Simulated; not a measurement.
MoCrAl2B2: results and run times by method

The system is a crystal of composition MoCrAl2B2. A run at the r²SCAN level (6 atoms, 12×12×12 k mesh) needed 2.9 min, on 2 threads of an Arm Neoverse N1. Every run below took under five minutes.

Cell: 6 atoms, space group Amm2, edges of 3.059, 3.138 and 7.111 Å, angles of 102.7°, 90° and 90°, 11.10 Å³ per atom. Single points with forces, stress, Bader charges and fields on a grid, run with an electronic-structure code. Settings: plane waves to 500 eV with PAW; a 12×12×12 k mesh; no spin polarisation. Each run used 2 threads of an Arm Neoverse N1.

Method  Gap (eV)  Pressure (GPa)  Largest force (eV/Å)  Wall time
PBE     none      −1.0            0.118                 2.1 min
r²SCAN  none      −4.3            0.138                 2.9 min

No ratio is drawn from the two times, since the runs differ in settings.

The r²SCAN run was launched with:
    dft run input.yaml --threads 2 --pin off --max-ram 4096MiB --backend cpu --events-out ev --progress --plain --runs-dir out

Times are wall-clock times, each measured once on a host shared with other jobs, which makes it rough. The times of the program are those of a development build of December 2026. The results hold for the settings shown, and need not be converged.
